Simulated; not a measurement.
How long does CCSD(T) take for C4H2N2OSe?

C4H2N2OSe (SMILES N#Cc1nc[se]c1O) has 10 atoms, and is taken here as neutral and with spin multiplicity 1. A run at the CCSD(T)/def2-SVP level (140 basis functions) finished in 33 s, on 4 threads of an Arm Neoverse V1. Every run below took under a minute.

Neighbour distances include: C–Se 1.87 to 1.89 Å, C–O 1.33 Å, C–N 1.16 to 1.37 Å, C–C 1.38 to 1.43 Å. Single points, computed with an electronic-structure code. Each run used 4 threads of an Arm Neoverse V1.

Method   Basis                       Energy (hartree)  Correlation energy (hartree)  HOMO–LUMO gap (eV)  Dipole (D)  Wall time  Notes
PBE0     def2-SVPD (200 functions)   −2738.67465       –                             5.62                6.99        5.7 s      also forces
MP2      def2-TZVPP (293 functions)  −2737.82059       −1.50534                      –                   –           8.7 s      16 frozen orbitals
CCSD(T)  def2-SVP (140 functions)    −2736.92943       −1.30673                      –                   –           33 s       16 frozen orbitals

No ratio to PBE0/def2-SVPD is drawn for MP2/def2-TZVPP or CCSD(T)/def2-SVP, since the runs differ in settings.

Another geometry was used too. Neighbour distances include: C–Se 1.88 to 1.91 Å, C–O 1.34 Å, C–N 1.15 to 1.36 Å, C–C 1.38 to 1.41 Å. Single point, computed with an electronic-structure code. Settings: def2-SVP (140 functions); no search from other starts. r²SCAN-D4 took 1.9 s on 4 threads of an Arm Neoverse V1. Result: energy −2739.13048 hartree.

The CCSD(T)/def2-SVP run was launched with:
    dft run input.yaml --threads 4 --pin off --max-ram 7830MiB --events-out events.jsonl --progress --plain --runs-dir runs

Times are wall-clock times, each measured once on a shared host, where other jobs can slow it. The times of the program are those of a development build of December 2026. Unless noted, its times include a search for a lower state from other starts. The results hold for the settings shown, and need not be converged.
